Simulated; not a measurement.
# How long does HSE06 take for Al47N47Te?

The system is a supercell of composition Al47N47Te with a charge of −1 per cell. A run at the HSE06 level (95 atoms, 1×1×1 shifted k mesh) needed 7.5 min, on 8 threads of an Arm Neoverse V2, building on an earlier run.

Cell: 95 atoms, edges of 10.842, 10.842 and 10.035 Å, angles of 90°, 90° and 120°, 10.75 Å³ per atom. Single points with forces, computed with an electronic-structure code. Settings: spin-polarised; total moment held. Each one ran with 8 threads of an Arm Neoverse V2.

| Method | Basis | k mesh | Gap (eV) | Largest force (eV/Å) | Net moment (μB) | Wall time | Notes |
| --- | --- | --- | --- | --- | --- | --- | --- |
| PBE | PAW (an earlier set), 420 eV | 2×2×2 shifted | 0.43 | 0.046 | 1.00 | 1.7 min | started from an earlier run; also populations, field gradients and analysis of states |
| r²SCAN | PAW (an earlier set), 500 eV | 1×1×1 shifted | 0.77 | 0.303 | 1.00 | 49 s |  |
| HSE06 | PAW (an earlier set), 420 eV | 1×1×1 shifted | 1.31 | 0.192 | 1.00 | 7.5 min | started from an earlier run; also populations, field gradients and analysis of states |

No ratio to PBE is drawn for r²SCAN or HSE06, since the runs differ in settings.

The HSE06 run was launched with `dft run input.yaml --threads 8 --pin off --max-ram 18841MiB --backend cpu --events-out ev --progress --plain --runs-dir out`.

Times are wall-clock times, each measured once on a shared host, where other jobs can slow it. The times of the program are those of a development build of December 2026. With spin, its times can include a search for a lower state. Gaps lie between the cell's highest filled and lowest empty level on the k mesh. The results hold for the settings shown, and need not be converged.
